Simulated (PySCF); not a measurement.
# The cost of calculations on C3H5BCl2OS

C3H5BCl2OS (SMILES O=S1CCC1B(Cl)Cl) has 13 atoms, and is taken here as neutral and with spin multiplicity 1. An NMR calculation at the PBE0/6-31G level (94 basis functions) finished in 10 s in PySCF, on 1 thread of an Arm Neoverse V2. Every run below took under a minute.

Neighbour distances include: S–O 1.45 Å, C–S 1.86 to 1.93 Å, B–Cl 1.72 to 1.73 Å, C–C 1.52 to 1.53 Å. NMR calculations, run with PySCF 2.14.0 (with in-house routines). Settings: density fitting. Hardware for each run: 1 thread of an Arm Neoverse V2.

| Method | Basis | Mean C shielding (ppm) | Mean H shielding (ppm) | HOMO–LUMO gap (eV) | Wall time | Notes |
| --- | --- | --- | --- | --- | --- | --- |
| PBE0 | 6-31G (94 functions) | 152.9 | 29.79 | 4.91 | 10 s | continuum solvent, tetrahydrofuran |
| ωB97X | pcseg-1 (149 functions) | 149.9 | 29.10 | 9.41 | 23 s |  |

No ratio is drawn from the two times, since the runs differ in settings.

Each time is the wall time of a single run on a shared host, where other jobs can slow it. The results hold for the settings shown, and need not be converged.
